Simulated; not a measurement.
# Timings for CF6Ge: LDA, CCSD(T) and more

CF6Ge (SMILES F[C](F)(F)[Ge]([F])([F])[F]) has 8 atoms, and is taken here as neutral and with spin multiplicity 1. A run at the CCSD(T)/def2-SVP level (130 basis functions) took 38 s, on 4 threads of an Arm Neoverse V1. Every run below took under a minute.

Neighbour distances: Ge–F 1.70 Å, Ge–C 2.00 Å, C–F 1.33 Å. Single points, computed with an electronic-structure code. Each run used 4 threads of an Arm Neoverse V1.

| Method | Basis | Energy (hartree) | Correlation energy (hartree) | HOMO–LUMO gap (eV) | Dipole (D) | Wall time | Notes |
| --- | --- | --- | --- | --- | --- | --- | --- |
| LDA | def2-TZVPP (265 functions) | −2707.30686 | – | 6.66 | – | 1.8 s |  |
| BLYP-D4 | def2-TZVPP (265 functions) | −2714.59510 | – | 6.71 | – | 3.0 s |  |
| B97M-V | def2-TZVPP (265 functions) | −2713.96988 | – | 7.58 | – | 12 s |  |
| r²SCAN-D4 | def2-TZVPP (265 functions) | −2714.31028 | – | 7.52 | 0.96 | 7.0 s | also forces |
| HSE06-D4 | def2-TZVPP (265 functions) | −2713.68265 | – | 8.79 | – | 6.0 s |  |
| PBE0-D4 | def2-TZVPP (265 functions) | −2713.70714 | – | 9.57 | – | 4.9 s |  |
| ωB97X-V | def2-TZVPP (265 functions) | −2714.17398 | – | 14.27 | – | 12 s |  |
| B2PLYP | def2-TZVPP (265 functions) | −2713.86826 | – | – | – | 9.5 s | 16 frozen orbitals |
| MP2 | def2-TZVPP (265 functions) | −2712.15938 | −1.88616 | – | – | 6.5 s | 16 frozen orbitals |
| RPA@PBE | def2-TZVPP (265 functions) | −2712.93176 | −2.78889 | – | – | 9.0 s | 16 frozen orbitals |
| CCSD(T) | def2-SVP (130 functions) | −2710.67979 | −1.48696 | – | – | 38 s | 16 frozen orbitals |

At the same numerical settings on the same kind of machine, B2PLYP/def2-TZVPP took about 5.4 times as long as LDA/def2-TZVPP, MP2/def2-TZVPP about 3.7 times and RPA@PBE/def2-TZVPP about 5.1 times. No ratio to LDA/def2-TZVPP is drawn for r²SCAN-D4/def2-TZVPP or CCSD(T)/def2-SVP, since the runs differ in settings.

The CCSD(T)/def2-SVP run was launched with `dft run in.yaml --threads 4 --pin off --events-out ev --progress --plain --max-ram 11315MiB`.

Times are wall-clock times, each measured once on a host shared with other jobs, which makes it rough. The program was a development build of December 2026, and later builds may differ in speed. Unless noted, its times include a search for a lower state from other starts. The results hold for the settings shown, and need not be converged.
